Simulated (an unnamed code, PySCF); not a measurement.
# How long does CCSD(T) take for C4H7F3S?

C4H7F3S (SMILES CC(S)CC(F)(F)F) has 15 atoms, and is taken here as neutral and with spin multiplicity 1. A run at the CCSD(T)/def2-SVP level (151 basis functions) took 58 s in the unnamed code, on 4 threads of an Arm Neoverse V1.

Neighbour distances include: C–S 1.85 Å, C–F 1.34 Å, C–C 1.52 to 1.53 Å, S–H 1.33 Å. NMR calculations, computed with PySCF 2.14.0 (with in-house routines). Settings: pcSseg-1 (178 functions); density fitting. Hardware for each run: 1 thread of an Arm Neoverse V2.
- KT2: mean C shielding 123.4 ppm, mean H shielding 29.52 ppm, HOMO–LUMO gap 5.09 eV
- PBE0 (also field gradients): mean C shielding 125.8 ppm, mean H shielding 29.65 ppm, HOMO–LUMO gap 7.35 eV
- WP04: mean C shielding 111.0 ppm, mean H shielding 29.97 ppm, HOMO–LUMO gap 6.50 eV

Another geometry was used too. Neighbour distances include: C–S 1.85 Å, C–F 1.35 to 1.36 Å, C–C 1.52 to 1.54 Å, S–H 1.36 Å. Single points, run with the unnamed code. Hardware for each run: 4 threads of an Arm Neoverse V1.
- MP2 (def2-TZVPP, 357 functions; 12 frozen orbitals): 12 s; energy −853.21681 hartree, correlation energy −1.60344 hartree
- CCSD(T) (def2-SVP, 151 functions; 12 frozen orbitals): 58 s; energy −852.27216 hartree, correlation energy −1.34112 hartree

No ratio is drawn from the two times, since the runs differ in settings.

Another geometry was used too. Neighbour distances include: C–S 1.84 Å, C–F 1.34 Å, C–C 1.52 to 1.53 Å, S–H 1.33 Å. Single point, computed with the unnamed code. Settings: def2-SVP (151 functions); no search from other starts. r²SCAN-D4 took 2.5 s on 4 threads of an Arm Neoverse V1. Result: energy −853.66784 hartree.

The CCSD(T)/def2-SVP run was launched with `dft run input.yaml --threads 4 --pin off --max-ram 7830MiB --events-out events.jsonl --progress --plain --runs-dir runs`.

Times are wall-clock times, each measured once on a host shared with other jobs, which makes it rough. The times of the unnamed code are those of a development build of December 2026. Unless noted, its times include a search for a lower state from other starts. The results hold for the settings shown, and need not be converged.
